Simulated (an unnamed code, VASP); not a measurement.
The cost of calculations on Si48CH16F4

The system is a slab of composition Si48CH16F4. A run at the HSE06-D3(BJ) level (69 atoms, 1×1×1 k mesh) needed 7.4 s in the unnamed code, on one NVIDIA H100 GPU and 4 threads of an AMD EPYC 7R13 (Zen 3).

Cell: 69 atoms, edges of 10.862, 10.862 and 23.428 Å, angles of 90°. Single points, computed with the unnamed code. Settings: a 1×1×1 k mesh; no spin polarisation. Each one ran with one NVIDIA H100 GPU and 4 threads of an AMD EPYC 7R13 (Zen 3).

Method        Basis        Gap (eV)  Largest force (eV/Å)  Wall time  Notes
LDA           PAW, 420 eV  0.44      0.962                 1.9 s      also forces
PBE           PAW, 420 eV  0.46      0.367                 2.5 s      also forces
r²SCAN        PAW, 500 eV  0.53      0.550                 3.8 s      also forces
HSE06-D3(BJ)  PAW, 420 eV  0.79      –                     7.4 s

No ratio to PBE is drawn for r²SCAN or HSE06-D3(BJ), since the runs differ in settings. The gap is 0.33 eV wider with HSE06-D3(BJ) than with PBE. At one k point in this cell, the results of HSE06-D3(BJ) may be off.

The cell is the same as above. Single points with forces and stress, run with VASP 6.6.1. Settings: a 1×1×1 k mesh; no spin polarisation.

Method        Basis                      Gap (eV)  Largest force (eV/Å)  Hardware                                           Notes
PBE           PAW (C, F, H, Si), 520 eV  –         0.395                 1 MPI rank, Intel Xeon (Emerald Rapids)
r²SCAN        PAW (C, F, H, Si), 580 eV  –         0.509                 1 MPI rank, Intel Xeon (Emerald Rapids)
HSE06-D3(BJ)  PAW (C, F, H, Si), 520 eV  0.80      0.551                 4 MPI ranks, Intel Xeon Platinum 8375C (Ice Lake)  PRECFOCK = Fast; also fields on a grid

Each step of the HSE06-D3(BJ) (VASP) run was launched with:
    mpirun -np 4 vasp_gam > vasp.out

Times are wall-clock times, each measured once on a shared host, where other jobs can slow it. Other jobs may have used the GPU too. The times of the unnamed code are those of a development build of December 2026. Gaps lie between the cell's highest filled and lowest empty level on the k mesh. The results hold for the settings shown, and need not be converged.
